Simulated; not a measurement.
# What r²SCAN and PBE0 cost for C12H30NO3SiTa

C12H30NO3SiTa has 48 atoms, and is taken here as neutral and with spin multiplicity 1. A run at the PBE0-D4/def2-TZVP level (753 basis functions) finished in 52 s, on 8 threads of an AMD EPYC 7R43 (Zen 3).

Neighbour distances include: Ta–Si 3.47 Å, Ta–O 1.92 to 1.93 Å, Ta–N 1.80 Å, Si–O 1.70 Å. Single point, run with an electronic-structure code. Settings: def2-TZVP (753 functions); core potential. PBE0-D4 took 52 s on 8 threads of an AMD EPYC 7R43 (Zen 3). Result: energy −1101.90465 hartree.

Another geometry was used too. Neighbour distances include: Ta–Si 2.99 Å, Ta–O 1.89 to 1.96 Å, Ta–N 1.79 Å, Si–O 1.61 Å. Single point, run with an electronic-structure code. Settings: def2-SVP (424 functions); no search from other starts; core potential. r²SCAN-D4 took 11 s on 8 threads of an AMD EPYC 7R43 (Zen 3). Result: energy −1101.49169 hartree, HOMO–LUMO gap 5.13 eV.

The PBE0-D4/def2-TZVP run was launched with `dft run input.yaml --threads 8 --pin off --max-ram 20880MiB --events-out events.jsonl --progress --plain --runs-dir runs`.

Each time is the wall time of a single run on a shared host, where other jobs can slow it. The program was a development build of December 2026, and later builds may differ in speed. Unless noted, its times include a search for a lower state from other starts. Results belong to these settings; their convergence is not shown here.
